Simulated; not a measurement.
# How long does r²SCAN take for Na2Si22O48?

The system is a supercell of composition Na2Si22O48. A run at the r²SCAN level (72 atoms, 1×1×1 shifted k mesh) needed 4.4 s, on one NVIDIA GB200 GPU and 8 threads of an Arm Neoverse V2. Every run below took under a minute.

Cell: 72 atoms, edges of 9.902, 9.902 and 10.886 Å, angles of 90°, 90° and 120°, 12.84 Å³ per atom. Single point with forces, populations and analysis of states, run with an electronic-structure code. Settings: plane waves to 500 eV with PAW; a 1×1×1 shifted k mesh; no spin polarisation; symmetry off. r²SCAN took 4.4 s on one NVIDIA GB200 GPU and 8 threads of an Arm Neoverse V2. Result: no gap, largest force 0.308 eV/Å.

Starting cell: 72 atoms, edges of 9.902, 9.902 and 10.886 Å, angles of 90°, 90° and 120°, 12.84 Å³ per atom. Its atoms' positions may differ from those above. Relaxation of the atoms, run with an electronic-structure code. Further output: populations. Settings: plane waves to 420 eV with PAW; a 1×1×1 shifted k mesh; spin-polarised; symmetry off. PBEsol took 45 s on one NVIDIA GB200 GPU and 8 threads of an Arm Neoverse V2. Result: gap 0.13 eV, net moment 6.00 μB.

The r²SCAN run was launched with `dft run in.yaml --threads 8 --pin off --max-ram 118750MiB --runs-dir r --events-out ev --progress --plain --backend cuda --devices 0, --max-vram 170GiB`.

Each time is the wall time of a single run on a shared host, where other jobs can slow it. Other jobs may have used the GPU too. The times of the program are those of a development build of December 2026. With spin, its times can include a search for a lower state. Gaps lie between the cell's highest filled and lowest empty level on the k mesh. The 1×1×1 mesh is coarse, and a denser one would cost more. The results hold for the settings shown, and need not be converged.
